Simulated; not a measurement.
# BSi8NH16: results and run times by method

BSi8NH16 has 26 atoms, and is taken here with a charge of −1 and with spin multiplicity 2. A run at the PBE0-D4/def2-SVP level (252 basis functions) finished in 35 s, on 4 threads of an Arm Neoverse V1. Every run below took under a minute.

Neighbour distances include: Si–Si 2.34 to 2.35 Å, Si–N 1.87 Å, B–Si 2.03 Å, B–N 1.62 Å. Single points, run with an electronic-structure code. Settings: def2-SVP (252 functions); unrestricted; no search from other starts. Each run used 4 threads of an Arm Neoverse V1.
- PBE-D4 (started from an earlier run): 18 s; energy −2403.19269 hartree
- BHLYP-D4 (started from an earlier run): 29 s; energy −2404.44859 hartree
- PBE0-D4: 35 s; energy −2403.44432 hartree

No ratio to PBE-D4 is drawn for BHLYP-D4 or PBE0-D4, because of different settings or a start from an earlier run. The highest filled level lies above zero in at least one run, where the extra charge is then held only by the finite basis.

The PBE0-D4 run was launched with `dft run in.yaml --threads 4 --pin off --events-out ev --progress --plain --max-ram 6963MiB`.

Times are wall-clock times, each measured once on a host shared with other jobs, which makes it rough. The program was a development build of December 2026, and later builds may differ in speed. Results belong to these settings; their convergence is not shown here.
